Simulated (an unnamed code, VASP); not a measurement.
# What PBE and r²SCAN cost for PtH8O6

The system is a periodic cell of composition PtH8O6. A run at the r²SCAN level (30 atoms, 5×5×4 k mesh) finished in 4.8 min in the unnamed code, on 1 thread of an Arm Neoverse V2.

Cell: 30 atoms, space group P1, edges of 5.599, 5.653 and 7.406 Å, angles of 88.4°, 86.1° and 81.5°, 7.71 Å³ per atom. Single points with forces, stress, populations and field gradients, computed with the unnamed code. Settings: a 5×5×4 k mesh; no spin polarisation. Hardware for each run: 1 thread of an Arm Neoverse V2.

| Method | Basis | Gap (eV) | Pressure (GPa) | Largest force (eV/Å) | Wall time |
| --- | --- | --- | --- | --- | --- |
| PBE | PAW, 420 eV | 2.09 | −0.7 | 0.211 | 2.6 min |
| r²SCAN | PAW, 500 eV | 2.48 | −5.4 | 0.617 | 4.8 min |

No cost ratio is given, since the runs differ in settings.

The cell is the same as above. Single point with forces, stress and field gradients, run with VASP 6.6.1. Settings: plane waves to 580 eV with PAW (H, O, Pt); a 5×5×4 k mesh; no spin polarisation. Result: gap 2.42 eV, pressure −5.1 GPa, largest force 0.456 eV/Å.

The r²SCAN (unnamed code) run was launched with `dft run input.yaml --threads 1 --pin off --max-ram 2560MiB --backend cpu --events-out ev --progress --plain --runs-dir out`.

Times are wall-clock times, each measured once on a shared host, where other jobs can slow it. The times of the unnamed code are those of a development build of December 2026. Gaps are read on the k mesh, which can miss the band edges. Results belong to these settings; their convergence is not shown here.
